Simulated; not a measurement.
# Timings for CH9NSi4: r²SCAN, CCSD(T) and more

CH9NSi4 (SMILES N#C[SiH]([SiH3])[SiH2][SiH3]) has 15 atoms, and is taken here as neutral and with spin multiplicity 1. A run at the CCSD(T)/def2-SVP level (145 basis functions) needed 1.8 min, on 2 threads of an AMD EPYC (Zen 3). Every run below took under five minutes.

Neighbour distances: Si–Si 2.36 to 2.37 Å, Si–C 1.87 Å, C–N 1.16 Å, Si–H 1.49 to 1.50 Å. Single points, computed with an electronic-structure code. Each run used 2 threads of an AMD EPYC (Zen 3).
- MP2 (def2-TZVPP, 356 functions; 22 frozen orbitals): 83 s; energy −1254.19588 hartree, correlation energy −0.83433 hartree
- CCSD(T) (def2-SVP, 145 functions; 22 frozen orbitals): 1.8 min; energy −1253.63102 hartree, correlation energy −0.78962 hartree

No ratio is drawn from the two times, since the runs differ in settings.

Another geometry was used too. Neighbour distances: Si–Si 2.32 to 2.34 Å, Si–C 1.87 Å, C–N 1.15 Å, Si–H 1.46 to 1.48 Å. Single point, computed with an electronic-structure code. Settings: def2-SVP (145 functions); no search from other starts. r²SCAN-D4 took 14 s on 2 threads of an AMD EPYC (Zen 3). Result: energy −1255.61758 hartree, HOMO–LUMO gap 6.04 eV.

The CCSD(T)/def2-SVP run was launched with `dft run input.yaml --threads 2 --pin off --max-ram 5220MiB --events-out events.jsonl --progress --plain --runs-dir runs`.

Times are wall-clock times, each measured once on a shared host, where other jobs can slow it. The times of the program are those of a development build of December 2026. Unless noted, its times include a search for a lower state from other starts. The results hold for the settings shown, and need not be converged.
